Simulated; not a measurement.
# What PBE and r²SCAN cost for LuF4

The system is a crystal of composition LuF4. A run at the r²SCAN level (10 atoms, 8×8×8 k mesh) took 42 s, on 1 thread of an Intel Xeon 6975P-C (Granite Rapids).

Cell: 10 atoms, space group I4_1/amd, edges of 5.745 Å, angles of 103.3°, 103.3° and 122.6°, 14.01 Å³ per atom. Single points with forces and stress, computed with an electronic-structure code. Settings: an 8×8×8 k mesh; no spin polarisation. Each one ran with 1 thread of an Intel Xeon 6975P-C (Granite Rapids).
- PBE (plane waves to 420 eV with PAW; also bands on a path, DOS, Bader charges, populations and fields on a grid): 1.8 min; no gap, pressure 0.0 GPa, largest force 0.001 eV/Å
- r²SCAN (plane waves to 500 eV with PAW): 42 s; no gap, pressure −4.4 GPa, largest force 0.170 eV/Å

No cost ratio is given, since the runs differ in settings.

The r²SCAN run was launched with `dft run input.yaml --threads 1 --pin off --max-ram 2560MiB --backend cpu --events-out ev --progress --plain --runs-dir out`.

Each time is the wall time of a single run on a shared host, where other jobs can slow it. The times of the program are those of a development build of December 2026. Results belong to these settings; their convergence is not shown here.
